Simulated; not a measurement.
CH6FInO4Si at 9 levels of theory: results, times and hardware

CH6FInO4Si has 14 atoms, and is taken here with a charge of +1 and with spin multiplicity 2. A run at the CCSD(T)/def2-TZVPP level (362 basis functions) took 11 min, on one NVIDIA H100 GPU and 2 threads of an AMD EPYC 7R13 (Zen 3).

Neighbour distances include: In–Si 2.82 Å, In–F 1.98 Å, In–O 2.03 to 2.38 Å, In–C 2.11 Å. Single points, run with an electronic-structure code. Settings: unrestricted; core potential. Hardware for each run: one NVIDIA H100 GPU and 2 threads of an AMD EPYC 7R13 (Zen 3).

Method     Basis                       Energy (hartree)  Correlation energy (hartree)  Wall time  Notes
PBE-D4     def2-TZVPP (362 functions)  −921.62085        –                             36 s
r²SCAN-D4  def2-TZVPP (362 functions)  −922.06647        –                             37 s
B3LYP-D4   def2-TZVPP (362 functions)  −922.31154        –                             31 s
PBE0-D4    def2-TZVPP (362 functions)  −921.62597        –                             32 s
ωB97M-V    def2-TZVPP (362 functions)  −921.99907        –                             45 s
B2PLYP     def2-TZVPP (362 functions)  −921.58512        –                             50 s       15 frozen orbitals
MP2        def2-QZVPP (674 functions)  −920.61776        −2.02877                      18 s       15 frozen orbitals
RPA@PBE    def2-TZVPP (362 functions)  −921.60277        −3.24108                      41 s       no frozen orbitals
CCSD(T)    def2-TZVPP (362 functions)  −920.36315        −1.80734                      11 min     15 frozen orbitals

No ratio to PBE-D4/def2-TZVPP is drawn for the higher levels, because of different settings or searches for a lower state.

The CCSD(T)/def2-TZVPP run was launched with:
    dft run in.yaml --threads 2 --pin off --events-out ev --progress --plain --max-ram 32768MiB --backend cuda --devices 0, --max-vram 18GiB

Times are wall-clock times, each measured once on a shared host, where other jobs can slow it. Other jobs may have used the GPU too. The program was a development build of December 2026, and later builds may differ in speed. Unless noted, its times include a search for a lower state from other starts. Results belong to these settings; their convergence is not shown here.
